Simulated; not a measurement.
# What LDA and CCSD(T) cost for C3H11NSi

C3H11NSi (SMILES CC(C)N[SiH3]) has 16 atoms, and is taken here as neutral and with spin multiplicity 1. A run at the CCSD(T)/def2-TZVPP level (320 basis functions) took 10 min, on 4 threads of an Intel Xeon Platinum 8259CL (Cascade Lake).

Neighbour distances include: Si–N 1.72 Å, C–N 1.46 Å, C–C 1.52 Å, Si–H 1.49 to 1.50 Å. Single points, computed with an electronic-structure code. Each run used 4 threads of an Intel Xeon Platinum 8259CL (Cascade Lake).

| Method | Basis | Energy (hartree) | Correlation energy (hartree) | HOMO–LUMO gap (eV) | Dipole (D) | Wall time | Notes |
| --- | --- | --- | --- | --- | --- | --- | --- |
| LDA | def2-TZVPP (320 functions) | −462.49944 | – | 5.02 | – | 2.0 s |  |
| BLYP-D4 | def2-TZVPP (320 functions) | −465.19538 | – | 5.12 | – | 3.4 s |  |
| B97M-V | def2-TZVPP (320 functions) | −465.19659 | – | 5.71 | – | 11 s |  |
| r²SCAN-D4 | def2-TZVPP (320 functions) | −465.14212 | – | 5.90 | 1.36 | 6.5 s | also forces |
| HSE06-D4 | def2-TZVPP (320 functions) | −464.92854 | – | 6.54 | – | 4.7 s |  |
| PBE0-D4 | def2-TZVPP (320 functions) | −464.94700 | – | 7.31 | – | 4.4 s |  |
| ωB97X-V | def2-TZVPP (320 functions) | −465.18248 | – | 11.64 | – | 11 s |  |
| B2PLYP | def2-TZVPP (320 functions) | −464.99099 | – | – | – | 8.5 s | 9 frozen orbitals |
| MP2 | def2-QZVPP (628 functions) | −464.43686 | −0.93262 | – | – | 41 s | 9 frozen orbitals |
| RPA@PBE | def2-TZVPP (320 functions) | −464.93425 | −1.50449 | – | – | 7.5 s | 9 frozen orbitals |
| CCSD(T) | def2-TZVPP (320 functions) | −464.45820 | −0.97184 | – | – | 10 min | 9 frozen orbitals |

With matching settings and hardware, B2PLYP/def2-TZVPP took about 4.2 times as long as LDA/def2-TZVPP, RPA@PBE/def2-TZVPP about 3.7 times and CCSD(T)/def2-TZVPP about 300 times. No ratio to LDA/def2-TZVPP is drawn for r²SCAN-D4/def2-TZVPP or MP2/def2-QZVPP, since the runs differ in settings.

The CCSD(T)/def2-TZVPP run was launched with `dft run in.yaml --threads 4 --pin off --events-out ev --progress --plain --max-ram 11315MiB`.

Each time is the wall time of a single run on a host shared with other jobs, which makes it rough. The program was a development build of December 2026, and later builds may differ in speed. Unless noted, its times include a search for a lower state from other starts. The results hold for the settings shown, and need not be converged.
